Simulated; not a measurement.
# The cost of calculations on Li3Cl3

Li3Cl3 has 6 atoms, and is taken here as neutral and with spin multiplicity 3, which need not be its ground state. A run at the PBE0-D4/def2-TZVP level (153 basis functions) took 19 s, on 4 threads of an Intel Xeon at 2.5 GHz. Every run below took under a minute.

Neighbour distances: Li–Cl 2.18 Å. Single points, run with an electronic-structure code. Settings: def2-TZVP (153 functions); unrestricted; no search from other starts. Hardware for each run: 4 threads of an Intel Xeon at 2.5 GHz.
- PBE-D4 (started from an earlier run): 5.5 s; energy −1402.70973 hartree
- r²SCAN-D4 (started from an earlier run): 11 s; energy −1403.22363 hartree
- PBE0-D4: 19 s; energy −1402.80875 hartree

No ratio to PBE-D4 is drawn for r²SCAN-D4 or PBE0-D4, because of different settings or a start from an earlier run.

The PBE0-D4 run was launched with `dft run in.yaml --threads 4 --pin off --events-out ev --progress --plain --max-ram 3916MiB`.

Each time is the wall time of a single run on a shared host, where other jobs can slow it. The times of the program are those of a development build of December 2026. Results belong to these settings; their convergence is not shown here.
